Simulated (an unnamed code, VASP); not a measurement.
Hf at 8 levels of theory: results, times and hardware

The system is a crystal of composition Hf. A relaxation of cell and atoms at the B3LYP level (1 atom, 5×5×5 k mesh) needed 29 s in the unnamed code, on one NVIDIA H100 GPU and 2 threads of an AMD EPYC 7R13 (Zen 3).

Starting cell: 1 atom, space group Fm-3m, edges of 3.140 Å, angles of 60°, 21.88 Å³ per atom. Relaxations of cell and atoms, run with the unnamed code. Settings: no spin polarisation.

Method   Basis        k mesh    Relaxed volume (Å³/atom)  Gap (eV)  Wall time  Hardware                                            Notes
PBE      PAW, 420 eV  10×10×10  22.52                     none      4.0 s      2 threads, Arm Neoverse V1                          also fields on a grid
r²SCAN   PAW, 500 eV  10×10×10  22.43                     none      6.9 s      2 threads, Arm Neoverse V1
HF       PAW, 420 eV  5×5×5     25.47                     none      40 s       1 × NVIDIA H100 + 2 threads, AMD EPYC 7R13 (Zen 3)  also fields on a grid
B3LYP    PAW, 420 eV  5×5×5     23.06                     none      29 s       1 × NVIDIA H100 + 2 threads, AMD EPYC 7R13 (Zen 3)  also fields on a grid
PBE0     PAW, 420 eV  5×5×5     22.71                     none      74 s       1 × NVIDIA H100 + 2 threads, AMD EPYC 7R13 (Zen 3)
PBEsol0  PAW, 420 eV  5×5×5     22.04                     none      26 s       1 × NVIDIA H100 + 2 threads, AMD EPYC 7R13 (Zen 3)  also fields on a grid

No ratio to PBE is drawn for the higher levels, since the runs differ in hardware or settings.

The cell is the same as at the start above. Single points, computed with VASP 6.6.1. Settings: plane waves to 520 eV with PAW (Hf_pv); no spin polarisation.

Method  k mesh    Gap (eV)  Pressure (GPa)  Hardware
PBEsol  10×10×10  none      −2.1            1 MPI rank, AMD EPYC 7R13 (Zen 3)
r²SCAN  10×10×10  none      2.1             1 MPI rank, AMD EPYC 7R13 (Zen 3)
HF      5×5×5     none      13.6            1 MPI rank, Intel Xeon 6975P-C (Granite Rapids)
HSE06   5×5×5     none      2.2             1 MPI rank, Intel Xeon 6975P-C (Granite Rapids)

Each step of the HSE06 run was launched with:
    mpirun -np 1 vasp_std > vasp.out

Each time is the wall time of a single run on a shared host, where other jobs can slow it. Other jobs may have used the GPU too. The unnamed code was a development build of December 2026, and later builds may differ in speed. The 5×5×5 mesh is coarse, and a denser one would cost more. Results belong to these settings; their convergence is not shown here.
